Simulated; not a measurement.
# Timings for In11GaAs12: PBEsol and HSE06

The system is an interface cell of composition In11GaAs12. A run at the HSE06+SOC level (24 atoms, 4×4×1 k mesh) needed 2.5 min, on one NVIDIA GB200 GPU and 8 threads of an Arm Neoverse V2. Every run below took under five minutes.

Cell: 24 atoms, edges of 4.002, 4.002 and 38.790 Å, angles of 90°. Single point with forces, populations and analysis of states, run with an electronic-structure code. Settings: plane waves to 420 eV with PAW; a 4×4×1 k mesh; noncollinear spin. HSE06+SOC took 2.5 min on one NVIDIA GB200 GPU and 8 threads of an Arm Neoverse V2. Result: gap 0.35 eV, largest force 0.028 eV/Å.

Another structure of this composition, at the start: 24 atoms, edges of 4.002, 4.002 and 38.073 Å, angles of 90°. Relaxation of the atoms and part of the cell, computed with an electronic-structure code. Further output: populations. Settings: plane waves to 420 eV with PAW; a 6×6×1 k mesh; no spin polarisation. PBEsol took 7.1 s on one NVIDIA GB200 GPU and 8 threads of an Arm Neoverse V2. Result: no gap.

The HSE06+SOC run was launched with `dft run in.yaml --threads 8 --pin off --max-ram 118750MiB --runs-dir r --events-out ev --progress --plain --backend cuda --devices 0, --max-vram 170GiB`.

Times are wall-clock times, each measured once on a host shared with other jobs, which makes it rough. Other jobs may have used the GPU too. The program was a development build of December 2026, and later builds may differ in speed. With spin, its times can include a search for a lower state. Gaps lie between the cell's highest filled and lowest empty level on the k mesh. The results hold for the settings shown, and need not be converged.
